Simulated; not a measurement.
# Timings for C3H5B: PBE, CCSD(T) and more

C3H5B has 9 atoms, and is taken here as neutral and with spin multiplicity 1. A run at the CCSD(T)/def2-TZVPP level (194 basis functions) took 64 s, on 2 threads of an Arm Neoverse V1. Every run below took under five minutes.

Neighbour distances: C–C 1.33 to 1.40 Å, B–C 1.54 Å, C–H 1.08 Å, B–H 1.21 to 1.24 Å. Single points, computed with an electronic-structure code. Settings: def2-TZVPP (194 functions). Each one ran with 2 threads of an Arm Neoverse V1.
- PBE-D4: 2.1 s; energy −141.89305 hartree
- r²SCAN-D4: 4.3 s; energy −142.00078 hartree
- B3LYP-D4: 4.0 s; energy −142.11034 hartree
- PBE0-D4: 4.3 s; energy −141.91166 hartree, HOMO–LUMO gap 5.90 eV
- ωB97M-V: 11 s; energy −142.01809 hartree
- CCSD(T) (4 frozen orbitals): 64 s; energy −141.74932 hartree, correlation energy −0.63338 hartree

With matching settings and hardware, r²SCAN-D4 took about 2.0 times as long as PBE-D4, ωB97M-V about 5.2 times and CCSD(T) about 30 times.

The CCSD(T) run was launched with `dft run in.yaml --threads 2 --pin off --events-out ev --progress --plain --max-ram 4352MiB`.

Times are wall-clock times, each measured once on a host shared with other jobs, which makes it rough. The program was a development build of December 2026, and later builds may differ in speed. Unless noted, its times include a search for a lower state from other starts. The results hold for the settings shown, and need not be converged.
